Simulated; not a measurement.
# What PBE and CCSD(T) cost for CH7AlBGaGe

CH7AlBGaGe has 12 atoms, and is taken here with a charge of +1 and with spin multiplicity 2. A run at the CCSD(T)/def2-TZVPP level (298 basis functions) took 20 s, on one NVIDIA H100 GPU and 2 threads of an AMD EPYC 7R13 (Zen 3). Every run below took under a minute.

Neighbour distances include: Ga–Ge 2.43 Å, Ga–Al 2.50 Å, Ga–B 2.11 Å, Al–C 2.04 Å. Single points, run with an electronic-structure code. Settings: unrestricted. Hardware for each run: one NVIDIA H100 GPU and 2 threads of an AMD EPYC 7R13 (Zen 3).

| Method | Basis | Energy (hartree) | Correlation energy (hartree) | Wall time | Notes |
| --- | --- | --- | --- | --- | --- |
| PBE-D4 | def2-TZVPP (298 functions) | −4310.33299 | – | 2.7 s |  |
| r²SCAN-D4 | def2-TZVPP (298 functions) | −4311.08354 | – | 3.9 s |  |
| B3LYP-D4 | def2-TZVPP (298 functions) | −4311.31189 | – | 3.1 s |  |
| PBE0-D4 | def2-TZVPP (298 functions) | −4310.46119 | – | 3.3 s |  |
| ωB97M-V | def2-TZVPP (298 functions) | −4310.87730 | – | 5.0 s |  |
| B2PLYP | def2-TZVPP (298 functions) | −4310.24390 | – | 3.8 s | 25 frozen orbitals |
| MP2 | def2-QZVPP (572 functions) | −4308.32278 | −1.33796 | 10 s | 25 frozen orbitals |
| CCSD(T) | def2-TZVPP (298 functions) | −4307.77840 | −0.88556 | 20 s | 25 frozen orbitals |

No ratio to PBE-D4/def2-TZVPP is drawn for the higher levels, because of different settings or searches for a lower state.

The CCSD(T)/def2-TZVPP run was launched with `dft run in.yaml --threads 2 --pin off --events-out ev --progress --plain --max-ram 22528MiB --backend cuda --devices 0, --max-vram 18GiB`.

Times are wall-clock times, each measured once on a host shared with other jobs, which makes it rough. Other jobs may have used the GPU too. The times of the program are those of a development build of December 2026. Unless noted, its times include a search for a lower state from other starts. Results belong to these settings; their convergence is not shown here.
